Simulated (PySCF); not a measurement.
# Timings for EuHO2: M06-L and ωB97X

EuHO2 has 4 atoms, and is taken here as neutral and with spin multiplicity 1. A run at the ωB97X level (66 basis functions) needed 3.4 s in PySCF, on 2 threads of an Arm Neoverse V2, building on an earlier run. Every run below took under ten seconds.

Neighbour distances: Eu–O 1.85 to 2.09 Å, O–H 0.96 Å. Single points with forces, computed with PySCF 2.14.0. Settings: Eu lcecp-1-SVP with ECP52, O def2-SVP, H def2-SVP (66 functions); density fitting; 6 f electrons in the core, outside the multiplicity; started from an earlier run. Each run used 2 threads of an Arm Neoverse V2.
- M06-L: 4.4 s; energy −186.29682 hartree, HOMO–LUMO gap 3.25 eV, dipole 5.96 D
- ωB97X: 3.4 s; energy −186.26664 hartree, HOMO–LUMO gap 8.31 eV, dipole 6.50 D

No cost ratio is given, because of a start from an earlier run.

The ωB97X run was launched with `OMP_NUM_THREADS=2 python run.py`.

Each time is the wall time of a single run on a shared host, where other jobs can slow it. Results belong to these settings; their convergence is not shown here.
